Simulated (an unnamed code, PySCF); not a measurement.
# The cost of calculations on BNH3

BNH3 has 5 atoms, and is taken here with a charge of −1 and with spin multiplicity 1. A run at the CCSD(T)/def2-TZVPP level (104 basis functions) needed 1.8 s in the unnamed code, on 1 thread of an AMD EPYC 9R45 (Zen 5).

Neighbour distances: B–N 1.37 Å, N–H 1.03 Å, B–H 1.25 to 1.26 Å. Single points, computed with the unnamed code. Settings: def2-TZVPP (104 functions). Each run used 1 thread of an AMD EPYC 9R45 (Zen 5).

| Method | Energy (hartree) | Correlation energy (hartree) | Wall time | Notes |
| --- | --- | --- | --- | --- |
| BLYP | −81.41828 | – | 0.44 s |  |
| PBE | −81.33436 | – | 0.54 s |  |
| r²SCAN | −81.39497 | – | 0.78 s |  |
| HF | −80.89142 | – | 0.18 s |  |
| B3LYP | −81.46074 | – | 0.56 s |  |
| PBE0-D4 | −81.34210 | – | 0.50 s |  |
| ωB97M-V | −81.40625 | – | 1.6 s |  |
| B2PLYP | −81.37596 | – | 0.86 s | 2 frozen orbitals |
| MP2 | −81.23537 | −0.34394 | 0.36 s | 2 frozen orbitals |
| RPA@PBE | −81.44619 | −0.57432 | 0.94 s | 2 frozen orbitals |
| CCSD(T) | −81.26804 | −0.37661 | 1.8 s | 2 frozen orbitals |

No ratio to PBE is drawn for the higher levels, because of different settings or a very short run. MP2 gives 91 % of the correlation energy of CCSD(T).

Neighbour distances: B–N 1.37 Å, N–H 1.03 Å, B–H 1.25 to 1.26 Å. Single points, computed with PySCF 2.14.0 (with in-house routines). Settings: ma-def2-TZVP (88 functions). Each run used 1 thread of an Arm Neoverse N1.

| Method | Energy (hartree) | Correlation energy (hartree) | HOMO–LUMO gap (eV) | Notes |
| --- | --- | --- | --- | --- |
| HF | −80.89314 | – | 7.72 | density fitting |
| M06-2X | −81.41027 | – | 5.16 | density fitting |
| MP2 | −81.22927 | −0.33611 | – | 2 frozen orbitals |
| CCSD(T) | −81.26241 | −0.36925 | – | 2 frozen orbitals |

No ratio to HF is drawn for M06-2X, MP2 or CCSD(T), since the runs differ in settings. MP2 gives 91 % of the correlation energy of CCSD(T).

The CCSD(T)/def2-TZVPP run was launched with `dft run job.yaml --threads 1 --pin off --max-ram 3480MiB --events-out events.jsonl --progress --plain --runs-dir runs`.

Each time is the wall time of a single run on a host shared with other jobs, which makes it rough. The unnamed code was a development build of December 2026, and later builds may differ in speed. Unless noted, its times include a search for a lower state from other starts. The results hold for the settings shown, and need not be converged.
